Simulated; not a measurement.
# The cost of calculations on GaH2SO2F

GaH2SO2F (SMILES O[SH+][O+]=[Ga-2][F]) has 7 atoms, and is taken here as neutral and with spin multiplicity 1. A run at the r²SCAN-D4/def2-SVP level (102 basis functions) needed 6.0 s, on 1 thread of an Intel Xeon at 2.5 GHz (Skylake/Cascade Lake). Every run below took under ten seconds.

Neighbour distances include: Ga–F 1.98 Å, Ga–O 2.29 Å, S–O 1.48 to 1.62 Å, S–H 1.44 Å. Single points, computed with an electronic-structure code. Each one ran with 1 thread of an Intel Xeon at 2.5 GHz (Skylake/Cascade Lake).

| Method | Basis | Energy (hartree) | Wall time | Notes |
| --- | --- | --- | --- | --- |
| r²SCAN-D4 | def2-SVP (102 functions) | −2573.82447 | 6.0 s | no search from other starts |
| HF | STO-3G (44 functions) | −2540.68634 | 6.6 s |  |

No ratio is drawn from the two times, since the runs differ in settings.

The r²SCAN-D4/def2-SVP run was launched with `dft run input.yaml --threads 1 --pin off --max-ram 2610MiB --events-out events.jsonl --progress --plain --runs-dir runs`.

Each time is the wall time of a single run on a host shared with other jobs, which makes it rough. The times of the program are those of a development build of December 2026. Unless noted, its times include a search for a lower state from other starts. The results hold for the settings shown, and need not be converged.
